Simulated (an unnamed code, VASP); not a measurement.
# NiCl: results and run times by method

The system is a crystal of composition NiCl. A run at the HSE06 level (2 atoms, 3×3×3 k mesh) finished in 4.4 min in VASP, with 1 MPI rank on an Intel Xeon Platinum 8375C (Ice Lake).

Starting cell: 2 atoms, space group Pm-3m, edges of 3.311 Å, angles of 90°, 18.14 Å³ per atom. Relaxation of cell and atoms, run with the unnamed code. Further output: fields on a grid. Settings: plane waves to 500 eV with PAW; a 5×5×5 k mesh; no spin polarisation; r²SCAN. Result: relaxed volume 14.32 Å³/atom, no gap.

Another cell: 2 atoms, space group Pm-3m, edges of 3.399 Å, angles of 90°, 19.64 Å³ per atom. Single point, computed with VASP 6.6.1. Settings: plane waves to 520 eV with PAW (Cl, Ni); a 3×3×3 k mesh; no spin polarisation. HSE06 took 4.4 min with 1 MPI rank on an Intel Xeon Platinum 8375C (Ice Lake). Result: no gap, pressure −7.9 GPa.

The time of HSE06 includes a first step with PBE, which took 6.3 s.

Each step of the HSE06 run was launched with `mpirun -np 1 vasp_std > vasp.out`.

Each time is the wall time of a single run on a host shared with other jobs, which makes it rough. The 3×3×3 mesh is coarse, and a denser one would cost more. Results belong to these settings; their convergence is not shown here.
